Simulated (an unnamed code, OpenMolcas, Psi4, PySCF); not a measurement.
# What PBE and CCSD(T) cost for CH5Si

CH5Si (SMILES C[SiH2]) has 7 atoms, and is taken here as neutral and with spin multiplicity 2. A run at the CCSD(T)/def2-TZVPP level (143 basis functions) took 20 s in the unnamed code, on 4 threads of an Arm Neoverse N1.

Neighbour distances: Si–C 1.87 Å, Si–H 1.49 Å, C–H 1.09 Å. The geometry need not be a minimum. Single points, run with the unnamed code. Settings: unrestricted.

| Method | Basis | Energy (hartree) | Correlation energy (hartree) | Wall time | Hardware | Notes |
| --- | --- | --- | --- | --- | --- | --- |
| PBE | aug-cc-pVDZ (95 functions) | −330.33649 | – | 14 s | 1 thread, AMD EPYC 7R43 (Zen 3) |  |
| revPBE | aug-cc-pVDZ (95 functions) | −330.48262 | – | 9.9 s | 1 thread, AMD EPYC 7R43 (Zen 3) |  |
| r²SCAN | aug-cc-pVDZ (95 functions) | −330.49924 | – | 20 s | 1 thread, AMD EPYC 7R43 (Zen 3) |  |
| HF | aug-cc-pVDZ (95 functions) | −329.67414 | – | 6.3 s | 1 thread, AMD EPYC 7R43 (Zen 3) |  |
| B3LYP | aug-cc-pVDZ (95 functions) | −330.57802 | – | 13 s | 1 thread, AMD EPYC 7R43 (Zen 3) |  |
| PBE0 | aug-cc-pVDZ (95 functions) | −330.37884 | – | 13 s | 1 thread, AMD EPYC 7R43 (Zen 3) |  |
| ωB97M-V | aug-cc-pVDZ (95 functions) | −330.48913 | – | 75 s | 1 thread, AMD EPYC 7R43 (Zen 3) |  |
| PBE-QIDH | aug-cc-pVDZ (95 functions) | −330.27190 | – | 14 s | 1 thread, AMD EPYC 7R43 (Zen 3) | 6 frozen orbitals |
| MP2 | aug-cc-pVDZ (95 functions) | −329.92165 | −0.24751 | 6.6 s | 1 thread, AMD EPYC 7R43 (Zen 3) | 6 frozen orbitals |
| RPA@PBE | aug-cc-pVDZ (95 functions) | −330.12249 | −0.46830 | 14 s | 1 thread, AMD EPYC 7R43 (Zen 3) | 6 frozen orbitals |
| CCSD(T) | aug-cc-pVDZ (95 functions) | −329.96888 | −0.29473 | 50 s | 1 thread, AMD EPYC 7R43 (Zen 3) | 6 frozen orbitals |
| CCSD(T) | def2-TZVPP (143 functions) | −330.03706 | −0.33817 | 20 s | 4 threads, Arm Neoverse N1 | 6 frozen orbitals |
| CCSDT | STO-3G (19 functions) | −325.98665 | −0.12010 | 0.78 s | 1 thread, Arm Neoverse V1 | 6 frozen orbitals |
| CCSDT(Q) | STO-3G (19 functions) | −325.98674 | −0.12018 | 1.1 s | 1 thread, Arm Neoverse V1 | 6 frozen orbitals |
| CCSDTQ | STO-3G (19 functions) | −325.98675 | −0.12020 | 34 s | 1 thread, Arm Neoverse V1 | 6 frozen orbitals |
| full CI | STO-3G (19 functions) | −325.98675 | – | 23 s | 1 thread, Arm Neoverse V1 | 6 frozen orbitals |

No ratio to PBE/aug-cc-pVDZ is drawn for the higher levels, because of different hardware or settings or searches for a lower state. MP2/aug-cc-pVDZ gives 84 % of the correlation energy of CCSD(T)/aug-cc-pVDZ.

The geometry is the same as above. Single points, run with Psi4 1.11. Settings: aug-cc-pVDZ (95 functions); unrestricted.

| Method | Energy (hartree) | Correlation energy (hartree) | Dipole (D) | Notes |
| --- | --- | --- | --- | --- |
| PBE | −330.33649 | – | 0.96 | also forces |
| r²SCAN | −330.49922 | – | 0.94 | also forces |
| HF | −329.67414 | – | 0.85 |  |
| ωB97M-V | −330.48913 | – | 0.89 |  |
| B2PLYP | −330.37305 | – | – | 6 frozen orbitals; density fitting for correlation |
| MP2 | −329.92165 | −0.24751 | – | 6 frozen orbitals |
| MP3 | −329.95474 | −0.28059 | – | 6 frozen orbitals |
| CCSD | −329.96074 | −0.28659 | – | 6 frozen orbitals |

MP2 gives 86 % of the correlation energy of CCSD.

The geometry is the same as above. Single points, run with OpenMolcas 26.06. Settings: aug-cc-pVDZ (95 functions). Each one ran with 1 thread of an AMD EPYC 7R43 (Zen 3).

| Method | Energy (hartree) | Dipole (D) | Notes |
| --- | --- | --- | --- |
| PBE | −330.33649 | 0.96 | unrestricted; also forces |
| r²SCAN | −330.49926 | 0.94 | unrestricted |
| HF | −329.67414 | 0.85 | unrestricted; also forces |
| PBE0 | −330.37884 | 0.92 | unrestricted; also forces |
| CCSD(T) | −329.96885 | – | 6 frozen orbitals; restricted open-shell |

The geometry is the same as above. Single points, run with PySCF 2.14.0. Settings: STO-3G (19 functions); unrestricted. Each run used 1 thread of an Arm Neoverse V2.

| Method | Energy (hartree) | Correlation energy (hartree) | Dipole (D) | Notes |
| --- | --- | --- | --- | --- |
| PBE | −326.47884 | – | 0.39 |  |
| r²SCAN | −326.66164 | – | 0.47 |  |
| B3LYP | −326.71667 | – | 0.44 |  |
| B2PLYP | −326.48173 | – | – | 6 frozen orbitals |
| MP2 | −325.95184 | −0.08529 | – | 6 frozen orbitals |
| CISD | −325.97915 | −0.11260 | – | 6 frozen orbitals |
| CCSD(T) | −325.98639 | −0.11983 | – | 6 frozen orbitals |
| CCSDT | −325.98665 | −0.12010 | – | 6 frozen orbitals |

CCSDT lies 0.26 millihartree below CCSD(T).

The CCSD(T)/def2-TZVPP run was launched with `dft run in.yaml --threads 4 --pin off --events-out ev --progress --plain --max-ram 9574MiB`.

Times are wall-clock times, each measured once on a host shared with other jobs, which makes it rough. The times of the unnamed code are those of a development build of December 2026. Unless noted, its times include a search for a lower state from other starts. The results hold for the settings shown, and need not be converged.
